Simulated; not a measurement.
CH5BNS at 6 levels of theory: results, times and hardware

CH5BNS has 9 atoms, and is taken here with a charge of +1 and with spin multiplicity 1. A run at the CCSD(T)/def2-TZVPP level (205 basis functions) took 64 s, on 2 threads of an Arm Neoverse V1. Every run below took under five minutes.

Neighbour distances include: B–S 1.61 Å, C–N 1.27 Å, N–H 1.02 to 1.04 Å, C–H 1.09 Å. No bond of normal length joins CH4N and BHS, which come within 2.24 Å. Single points, run with an electronic-structure code. Settings: def2-TZVPP (205 functions). Each run used 2 threads of an Arm Neoverse V1.

Method     Energy (hartree)  Correlation energy (hartree)  HOMO–LUMO gap (eV)  Wall time  Notes
PBE-D4     −518.36404        –                             –                   2.2 s
r²SCAN-D4  −518.59336        –                             –                   4.6 s
B3LYP-D4   −518.73277        –                             –                   2.6 s
PBE0-D4    −518.40761        –                             4.78                2.9 s
ωB97M-V    −518.61676        –                             –                   8.5 s
CCSD(T)    −517.96382        −0.69581                      –                   64 s       8 frozen orbitals

With matching settings and hardware, r²SCAN-D4 took about 2.1 times as long as PBE-D4, ωB97M-V about 3.9 times and CCSD(T) about 29 times.

The CCSD(T) run was launched with:
    dft run in.yaml --threads 2 --pin off --events-out ev --progress --plain --max-ram 4352MiB

Each time is the wall time of a single run on a host shared with other jobs, which makes it rough. The program was a development build of December 2026, and later builds may differ in speed. Unless noted, its times include a search for a lower state from other starts. The results hold for the settings shown, and need not be converged.
